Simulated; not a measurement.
The cost of calculations on C15H21LaO3S3

C15H21LaO3S3 has 43 atoms, and is taken here as neutral and with spin multiplicity 3, which need not be its ground state. A run at the PBE0-D4/def2-TZVP level (835 basis functions) needed 20 s, on one NVIDIA H100 GPU and 2 threads of an AMD EPYC 7R13 (Zen 3). Every run below took under a minute.

Neighbour distances include: La–S 2.94 to 2.95 Å, La–O 2.37 Å, La–C 3.54 Å, C–S 1.71 Å. Single points, computed with an electronic-structure code. Settings: def2-TZVP (835 functions); unrestricted; no search from other starts; density fitting; core potential. Hardware for each run: one NVIDIA H100 GPU and 2 threads of an AMD EPYC 7R13 (Zen 3).

Method     Energy (hartree)  Wall time  Notes
PBE-D4     −2035.14317       25 s       started from an earlier run
r²SCAN-D4  −2036.08979       22 s       started from an earlier run
PBE0-D4    −2035.25585       20 s

No ratio to PBE-D4 is drawn for r²SCAN-D4 or PBE0-D4, because of different settings or a start from an earlier run.

The PBE0-D4 run was launched with:
    dft run in.yaml --threads 2 --pin off --events-out ev --progress --plain --max-ram 32768MiB --backend cuda --devices 0, --max-vram 18GiB

Times are wall-clock times, each measured once on a shared host, where other jobs can slow it. Other jobs may have used the GPU too. The times of the program are those of a development build of December 2026. The results hold for the settings shown, and need not be converged.
